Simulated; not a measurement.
# Ga16SbAs15: results and run times by method

The system is a periodic cell of composition Ga16SbAs15. A run at the HSE06 level (64 atoms, 1×1×1 k mesh) finished in 34 s, on one NVIDIA GB200 GPU and 8 threads of an Arm Neoverse V2. Every run below took under a minute.

Cell: 64 atoms, edges of 11.375 Å, angles of 90°, 23.00 Å³ per atom. Single point with forces, populations and analysis of states, computed with an electronic-structure code. Settings: plane waves to 420 eV with PAW; a 1×1×1 k mesh; no spin polarisation. HSE06 took 34 s on one NVIDIA GB200 GPU and 8 threads of an Arm Neoverse V2. Result: gap 1.29 eV, largest force 0.060 eV/Å.

Starting cell: 64 atoms, edges of 11.374 Å, angles of 90°, 22.99 Å³ per atom. Relaxation of the atoms and part of the cell, run with an electronic-structure code. Further output: populations. Settings: plane waves to 420 eV with PAW; a 1×1×1 shifted k mesh; no spin polarisation; symmetry off. PBEsol took 5.2 s on one NVIDIA GB200 GPU and 8 threads of an Arm Neoverse V2. Result: relaxed volume 23.00 Å³/atom, gap 1.18 eV.

The HSE06 run was launched with `dft run in.yaml --threads 8 --pin off --max-ram 118750MiB --runs-dir r --events-out ev --progress --plain --backend cuda --devices 0, --max-vram 170GiB`.

Each time is the wall time of a single run on a host shared with other jobs, which makes it rough. Other jobs may have used the GPU too. The program was a development build of December 2026, and later builds may differ in speed. Gaps are read on the k mesh, which can miss the band edges. Results belong to these settings; their convergence is not shown here.
